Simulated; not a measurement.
# How long does CCSD(T) take for CH10AsNSi?

CH10AsNSi has 14 atoms, and is taken here as neutral and with spin multiplicity 1. A run at the CCSD(T)/def2-TZVPP level (292 basis functions) took 3.9 min, on 8 threads of an Arm Neoverse V1. Every run below took under five minutes.

Neighbour distances include: Si–As 2.36 Å, C–N 1.45 Å, As–H 1.52 to 1.53 Å, Si–H 1.49 Å. No bond of normal length joins SiAsH5 and CH5N, which come within 2.56 Å. The geometry need not be a minimum. Single points, computed with an electronic-structure code. Each run used 8 threads of an Arm Neoverse V1.

| Method | Basis | Energy (hartree) | Correlation energy (hartree) | HOMO–LUMO gap (eV) | Wall time | Notes |
| --- | --- | --- | --- | --- | --- | --- |
| BLYP-D4 | def2-TZVPP (292 functions) | −2624.28232 | – | – | 1.6 s |  |
| PBE-D4 | def2-TZVPP (292 functions) | −2623.65954 | – | – | 1.6 s |  |
| B97M-V | def2-TZVPP (292 functions) | −2623.78150 | – | – | 7.0 s |  |
| r²SCAN-D4 | def2-TZVPP (292 functions) | −2624.18159 | – | – | 3.4 s |  |
| HF | STO-3G (47 functions) | −2591.83182 | – | – | 0.15 s |  |
| B3LYP-D4 | def2-TZVPP (292 functions) | −2624.37074 | – | – | 2.3 s |  |
| PBE0-D4 | def2-TZVPP (292 functions) | −2623.77057 | – | 7.41 | 2.7 s |  |
| ωB97M-V | def2-TZVPP (292 functions) | −2624.05734 | – | – | 7.0 s |  |
| B2PLYP | def2-TZVPP (292 functions) | −2623.68922 | – | – | 4.6 s | 16 frozen orbitals |
| MP2 | def2-QZVPP (573 functions) | −2622.50742 | −1.14229 | – | 22 s | 16 frozen orbitals |
| RPA@PBE | def2-TZVPP (292 functions) | −2622.64992 | −1.40571 | – | 4.5 s | 16 frozen orbitals |
| CCSD(T) | def2-TZVPP (292 functions) | −2622.21746 | −0.91133 | – | 3.9 min | 16 frozen orbitals |

With matching settings and hardware, B2PLYP/def2-TZVPP took about 2.8 times as long as PBE-D4/def2-TZVPP, RPA@PBE/def2-TZVPP about 2.8 times and CCSD(T)/def2-TZVPP about 150 times. No ratio to PBE-D4/def2-TZVPP is drawn for MP2/def2-QZVPP, since the runs differ in settings.

The CCSD(T)/def2-TZVPP run was launched with `dft run in.yaml --threads 8 --pin off --events-out ev --progress --plain --max-ram 19148MiB`.

Times are wall-clock times, each measured once on a shared host, where other jobs can slow it. The program was a development build of December 2026, and later builds may differ in speed. Unless noted, its times include a search for a lower state from other starts. The results hold for the settings shown, and need not be converged.
